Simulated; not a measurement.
Timings for B2N: PBE and r²SCAN

The system is a crystal of composition B2N. A run at the r²SCAN level (6 atoms, 12×12×8 k mesh) finished in 12 s, on 1 thread of an AMD EPYC 9R45 (Zen 5). Every run below took under five minutes.

Cell: 6 atoms, space group Cmmm, edges of 7.330, 7.330 and 3.849 Å, angles of 90°, 90° and 160.5°, 11.48 Å³ per atom. Single points with forces and stress, run with an electronic-structure code. Settings: a 12×12×8 k mesh; no spin polarisation. Each one ran with 1 thread of an AMD EPYC 9R45 (Zen 5).

Method  Basis        Gap (eV)  Pressure (GPa)  Largest force (eV/Å)  Wall time  Notes
PBE     PAW, 420 eV  none      0.0             0.002                 72 s       also bands on a path, DOS, Bader charges and populations
r²SCAN  PAW, 500 eV  none      −2.3            0.201                 12 s

No cost ratio is given, since the runs differ in settings.

The r²SCAN run was launched with:
    dft run input.yaml --threads 1 --pin off --max-ram 2560MiB --backend cpu --events-out ev --progress --plain --runs-dir out

Each time is the wall time of a single run on a shared host, where other jobs can slow it. The times of the program are those of a development build of December 2026. Results belong to these settings; their convergence is not shown here.
